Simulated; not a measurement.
Timings for BeAsH2: PBE, CCSDT(Q) and more

BeAsH2 has 4 atoms, and is taken here as neutral and with spin multiplicity 4, which need not be its ground state. A run at the CCSDT(Q)/cc-pVDZ level (51 basis functions) finished in 26 s, on 1 thread of an Arm Neoverse V1.

Neighbour distances: Be–As 2.15 Å, As–H 1.53 Å, Be–H 1.34 Å. Single points, computed with an electronic-structure code. Settings: unrestricted. Each run used 1 thread of an Arm Neoverse V1.

Method    Basis                   Energy (hartree)  Correlation energy (hartree)  Wall time  Notes
BLYP      cc-pVDZ (51 functions)  −2251.62453       –                             6.5 s
PBE       cc-pVDZ (51 functions)  −2251.21556       –                             6.5 s
r²SCAN    cc-pVDZ (51 functions)  −2251.56749       –                             16 s
HF        cc-pVDZ (51 functions)  −2249.79859       –                             1.7 s
B3LYP     cc-pVDZ (51 functions)  −2251.63661       –                             3.6 s
PBE0      cc-pVDZ (51 functions)  −2251.28629       –                             3.8 s
ωB97M-V   cc-pVDZ (51 functions)  −2251.43540       –                             20 s
B2PLYP    cc-pVDZ (51 functions)  −2251.13519       –                             6.5 s      15 frozen orbitals
MP2       STO-3G (25 functions)   −2224.73599       −0.03288                      0.39 s     no frozen orbitals
RPA@PBE   cc-pVDZ (51 functions)  −2250.04170       −0.27870                      12 s       15 frozen orbitals
CCSD(T)   cc-pVDZ (51 functions)  −2249.95058       −0.15199                      9.5 s      15 frozen orbitals
CCSDT(Q)  cc-pVDZ (51 functions)  −2249.95189       −0.15329                      26 s       15 frozen orbitals

No ratio to PBE/cc-pVDZ is drawn for the higher levels, because of different settings or searches for a lower state. CCSDT(Q)/cc-pVDZ lies 1.31 millihartree below CCSD(T)/cc-pVDZ.

The CCSDT(Q)/cc-pVDZ run was launched with:
    dft run in.yaml --threads 1 --pin off --events-out ev --progress --plain --max-ram 2393MiB

Each time is the wall time of a single run on a shared host, where other jobs can slow it. The times of the program are those of a development build of December 2026. Unless noted, its times include a search for a lower state from other starts. Results belong to these settings; their convergence is not shown here.
